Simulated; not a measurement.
Timings for C3H4F4O: PBE, CCSD(T) and more

C3H4F4O has 12 atoms, and is taken here with a charge of +1 and with spin multiplicity 2. A run at the CCSD(T)/def2-TZVPP level (304 basis functions) needed 67 s, on one NVIDIA H100 GPU and 2 threads of an AMD EPYC 7R13 (Zen 3). Every run below took under five minutes.

Neighbour distances include: C–F 1.34 to 1.36 Å, C–O 1.40 Å, C–C 1.52 to 1.53 Å, O–H 0.96 Å. Single points, computed with an electronic-structure code. Settings: unrestricted. Each one ran with one NVIDIA H100 GPU and 2 threads of an AMD EPYC 7R13 (Zen 3).

Method     Basis                       Energy (hartree)  Correlation energy (hartree)  Wall time  Notes
PBE-D4     def2-TZVPP (304 functions)  −590.60115        –                             3.7 s
r²SCAN-D4  def2-TZVPP (304 functions)  −590.92378        –                             4.9 s
B3LYP-D4   def2-TZVPP (304 functions)  −591.18063        –                             3.1 s
PBE0-D4    def2-TZVPP (304 functions)  −590.58237        –                             2.9 s
ωB97M-V    def2-TZVPP (304 functions)  −591.00026        –                             6.5 s
B2PLYP     def2-TZVPP (304 functions)  −590.79529        –                             4.4 s      8 frozen orbitals
MP2        def2-QZVPP (576 functions)  −590.24605        −1.81041                      12 s       8 frozen orbitals
CCSD(T)    def2-TZVPP (304 functions)  −590.17852        −1.76822                      67 s       8 frozen orbitals

No ratio to PBE-D4/def2-TZVPP is drawn for the higher levels, because of different settings or searches for a lower state.

The CCSD(T)/def2-TZVPP run was launched with:
    dft run in.yaml --threads 2 --pin off --events-out ev --progress --plain --max-ram 22528MiB --backend cuda --devices 0, --max-vram 18GiB

Each time is the wall time of a single run on a shared host, where other jobs can slow it. Other jobs may have used the GPU too. The times of the program are those of a development build of December 2026. Unless noted, its times include a search for a lower state from other starts. Results belong to these settings; their convergence is not shown here.
